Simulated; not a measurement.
# The cost of calculations on C5H6O3Si

C5H6O3Si (SMILES O=c1ccoc(O[SiH3])c1) has 15 atoms, and is taken here as neutral and with spin multiplicity 1. A run at the CCSD(T)/def2-SVP level (160 basis functions) finished in 64 s, on 4 threads of an Arm Neoverse V2.

Neighbour distances include: Si–O 1.71 Å, C–O 1.22 to 1.36 Å, C–C 1.34 to 1.48 Å, Si–H 1.48 to 1.49 Å. Single points, computed with an electronic-structure code. Each one ran with 4 threads of an Arm Neoverse V2.

| Method | Basis | Energy (hartree) | Correlation energy (hartree) | Wall time | Notes |
| --- | --- | --- | --- | --- | --- |
| MP2 | def2-TZVPP (374 functions) | −708.12529 | −1.57988 | 13 s | 13 frozen orbitals |
| CCSD(T) | def2-SVP (160 functions) | −707.32104 | −1.37072 | 64 s | 13 frozen orbitals |

No ratio is drawn from the two times, since the runs differ in settings.

Another geometry was used too. Neighbour distances include: Si–O 1.66 Å, C–O 1.22 to 1.35 Å, C–C 1.34 to 1.47 Å, Si–H 1.45 to 1.46 Å. Single point, run with an electronic-structure code. Settings: def2-SVP (160 functions); no search from other starts. r²SCAN-D4 took 2.5 s on 4 threads of an Arm Neoverse V2. Result: energy −708.65694 hartree.

The CCSD(T)/def2-SVP run was launched with `dft run input.yaml --threads 4 --pin off --max-ram 7830MiB --events-out events.jsonl --progress --plain --runs-dir runs`.

Times are wall-clock times, each measured once on a shared host, where other jobs can slow it. The times of the program are those of a development build of December 2026. Unless noted, its times include a search for a lower state from other starts. The results hold for the settings shown, and need not be converged.
